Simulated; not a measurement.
# The cost of calculations on CH6FKSi2

CH6FKSi2 has 11 atoms, and is taken here as neutral and with spin multiplicity 1. A run at the r²SCAN-D4/def2-SVP level (118 basis functions) finished in 3.6 s, on 2 threads of an Arm Neoverse V1. Every run below took under ten seconds.

Neighbour distances include: K–Si 3.12 Å, K–C 3.17 Å, Si–F 1.65 Å, Si–C 1.89 to 1.91 Å. Single points, computed with an electronic-structure code. Each one ran with 2 threads of an Arm Neoverse V1.
- r²SCAN-D4 (def2-SVP, 118 functions; no search from other starts): 3.6 s; energy −1319.87053 hartree
- HF (STO-3G, 47 functions): 0.24 s; energy −1303.11084 hartree

No ratio is drawn from the two times, since the runs differ in settings.

The r²SCAN-D4/def2-SVP run was launched with `dft run input.yaml --threads 2 --pin off --max-ram 4350MiB --events-out events.jsonl --progress --plain --runs-dir runs`.

Each time is the wall time of a single run on a host shared with other jobs, which makes it rough. The program was a development build of December 2026, and later builds may differ in speed. Unless noted, its times include a search for a lower state from other starts. The results hold for the settings shown, and need not be converged.
